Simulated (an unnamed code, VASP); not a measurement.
# W16AsSe31: results and run times by method

The system is a slab of composition W16AsSe31. A run at the HSE06 level (48 atoms, 1×1×1 k mesh) needed 82 s in the unnamed code, on one NVIDIA GB200 GPU and 8 threads of an Arm Neoverse V2.

Cell: 48 atoms, edges of 13.081, 13.081 and 18.000 Å, angles of 90°, 90° and 120°. Single points with forces, populations and analysis of states, computed with the unnamed code. Settings: a 1×1×1 k mesh; spin-polarised. Hardware for each run: one NVIDIA GB200 GPU and 8 threads of an Arm Neoverse V2.
- r²SCAN (plane waves to 500 eV with PAW): 12 s; gap 0.27 eV, largest force 0.097 eV/Å, net moment 1.00 μB
- HSE06 (plane waves to 420 eV with PAW): 82 s; largest force 0.139 eV/Å

No cost ratio is given, since the runs differ in settings. At one k point in this cell, the results of HSE06 may be off.

The cell is the same as above. Single points with forces, stress and populations, run with VASP 6.6.1. Settings: a 1×1×1 k mesh; spin-polarised. Each one ran with one NVIDIA H100 GPU and 4 MPI ranks on an AMD EPYC 7R13 (Zen 3).
- PBEsol (plane waves to 400 eV with PAW (As, Se, W_sv)): largest force 0.141 eV/Å
- r²SCAN (plane waves to 440 eV with PAW (As, Se, W_sv)): largest force 0.154 eV/Å

The HSE06 run was launched with `dft run in.yaml --threads 8 --pin off --max-ram 118750MiB --runs-dir r --events-out ev --progress --plain --backend cuda --devices 0, --max-vram 170GiB`.

Each time is the wall time of a single run on a host shared with other jobs, which makes it rough. Other jobs may have used the GPU too. The times of the unnamed code are those of a development build of December 2026. With spin, its times can include a search for a lower state. Gaps lie between the cell's highest filled and lowest empty level on the k mesh. The results hold for the settings shown, and need not be converged.
